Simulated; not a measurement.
# How long does CCSD(T) take for C3H11AlN?

C3H11AlN has 16 atoms, and is taken here as neutral and with spin multiplicity 2. A run at the CCSD(T)/def2-SVP level (129 basis functions) finished in 24 s, on 8 threads of an Arm Neoverse V2. Every run below took under a minute.

Neighbour distances: Al–N 2.11 Å, C–N 1.47 Å, Al–H 1.62 Å, C–H 1.10 to 1.11 Å. Single points, computed with an electronic-structure code. Settings: def2-SVP (129 functions); unrestricted. Each run used 8 threads of an Arm Neoverse V2.

| Method | Energy (hartree) | Correlation energy (hartree) | Wall time | Notes |
| --- | --- | --- | --- | --- |
| PBE | −417.47517 | – | 1.3 s |  |
| SVWN5 | −415.20129 | – | 0.72 s |  |
| r²SCAN | −417.72746 | – | 2.6 s |  |
| HF | −416.13240 | – | 0.72 s |  |
| B3LYP | −417.89053 | – | 1.8 s |  |
| PBE0-D4 | −417.54827 | – | 1.8 s |  |
| ωB97M-V | −417.72762 | – | 6.9 s |  |
| B2PLYP | −417.53044 | – | 2.0 s | 9 frozen orbitals |
| MP2 | −416.81105 | −0.67865 | 0.84 s | 9 frozen orbitals |
| RPA@PBE | −417.26850 | −1.17855 | 2.0 s | 9 frozen orbitals |
| CCSD(T) | −416.90379 | −0.77138 | 24 s | 9 frozen orbitals |

No ratio to PBE is drawn for the higher levels, because of different settings or searches for a lower state. MP2 gives 88 % of the correlation energy of CCSD(T).

The CCSD(T) run was launched with `dft run input.yaml --threads 8 --pin off --max-ram 17400MiB --events-out events.jsonl --progress --plain --runs-dir runs`.

Each time is the wall time of a single run on a host shared with other jobs, which makes it rough. The program was a development build of December 2026, and later builds may differ in speed. Unless noted, its times include a search for a lower state from other starts. Results belong to these settings; their convergence is not shown here.
